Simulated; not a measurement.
# The cost of calculations on Si2H2O2

Si2H2O2 has 6 atoms, and is taken here as neutral and with spin multiplicity 3, which need not be its ground state. A run at the PBE0/def2-TZVPD level (184 basis functions) needed 6.3 s, on 1 thread of an Intel Xeon 6975P-C (Granite Rapids).

Neighbour distances: Si–Si 2.45 Å, Si–O 1.70 to 1.72 Å, Si–H 1.48 Å. Single point, run with an electronic-structure code. Settings: def2-TZVPD (184 functions); unrestricted. PBE0 took 6.3 s on 1 thread of an Intel Xeon 6975P-C (Granite Rapids). Result: energy −730.32768 hartree.

Another geometry was used too. Neighbour distances: Si–Si 2.45 Å, Si–O 1.67 to 1.70 Å, Si–H 1.45 Å. Single point, computed with an electronic-structure code. Settings: def2-SVP (74 functions); unrestricted; no search from other starts. r²SCAN-D4 took 2.3 s on 1 thread of an Intel Xeon 6975P-C (Granite Rapids). Result: energy −730.19618 hartree.

The PBE0/def2-TZVPD run was launched with `dft run input.yaml --threads 1 --pin off --max-ram 2610MiB --events-out events.jsonl --progress --plain --runs-dir runs`.

Times are wall-clock times, each measured once on a host shared with other jobs, which makes it rough. The program was a development build of December 2026, and later builds may differ in speed. Unless noted, its times include a search for a lower state from other starts. Results belong to these settings; their convergence is not shown here.
